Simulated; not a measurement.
# Timings for C4H5BOSe: r²SCAN, CCSD(T) and more

C4H5BOSe (SMILES Bc1cc(O)c[se]1) has 12 atoms, and is taken here as neutral and with spin multiplicity 1. A run at the CCSD(T)/def2-SVP level (141 basis functions) needed 2.2 min, on 2 threads of an AMD EPYC (Zen 3). Every run below took under five minutes.

Neighbour distances include: C–Se 1.85 to 1.89 Å, C–O 1.35 Å, C–C 1.39 to 1.42 Å, B–C 1.52 Å. Single points, computed with an electronic-structure code. Each one ran with 2 threads of an AMD EPYC (Zen 3).

| Method | Basis | Energy (hartree) | Correlation energy (hartree) | Wall time | Notes |
| --- | --- | --- | --- | --- | --- |
| MP2 | def2-TZVPP (304 functions) | −2655.07307 | −1.24494 | 42 s | 15 frozen orbitals |
| CCSD(T) | def2-SVP (141 functions) | −2654.33863 | −1.09955 | 2.2 min | 15 frozen orbitals |

No cost ratio is given, since the runs differ in settings.

Another geometry was used too. Neighbour distances include: C–Se 1.84 to 1.89 Å, C–O 1.36 Å, C–C 1.37 to 1.41 Å, B–C 1.52 Å. Single point, run with an electronic-structure code. Settings: def2-SVP (141 functions); no search from other starts. r²SCAN-D4 took 7.2 s on 2 threads of an AMD EPYC (Zen 3). Result: energy −2656.39557 hartree, HOMO–LUMO gap 2.97 eV.

The CCSD(T)/def2-SVP run was launched with `dft run input.yaml --threads 2 --pin off --max-ram 5220MiB --events-out events.jsonl --progress --plain --runs-dir runs`.

Times are wall-clock times, each measured once on a host shared with other jobs, which makes it rough. The times of the program are those of a development build of December 2026. Unless noted, its times include a search for a lower state from other starts. Results belong to these settings; their convergence is not shown here.
